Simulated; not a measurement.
# What PBE and PBE0 cost for Sn4Ge

Sn4Ge has 5 atoms, and is taken here as neutral and with spin multiplicity 3, which need not be its ground state. A run at the PBE0-D4/def2-TZVPD level (278 basis functions) took 60 s, on 4 threads of an Arm Neoverse V2.

Neighbour distances: Sn–Sn 3.00 to 3.19 Å, Sn–Ge 2.63 to 2.87 Å. Single points, computed with an electronic-structure code. Settings: def2-TZVPD (278 functions); unrestricted; no search from other starts; core potential. Hardware for each run: 4 threads of an Arm Neoverse V2.
- PBE-D4 (started from an earlier run): 30 s; energy −2934.06368 hartree
- r²SCAN-D4 (started from an earlier run): 72 s; energy −2934.67174 hartree
- PBE0-D4: 60 s; energy −2934.12934 hartree

No ratio to PBE-D4 is drawn for r²SCAN-D4 or PBE0-D4, because of different settings or a start from an earlier run.

The PBE0-D4 run was launched with `dft run in.yaml --threads 4 --pin off --events-out ev --progress --plain --max-ram 4787MiB`.

Times are wall-clock times, each measured once on a host shared with other jobs, which makes it rough. The program was a development build of December 2026, and later builds may differ in speed. The results hold for the settings shown, and need not be converged.
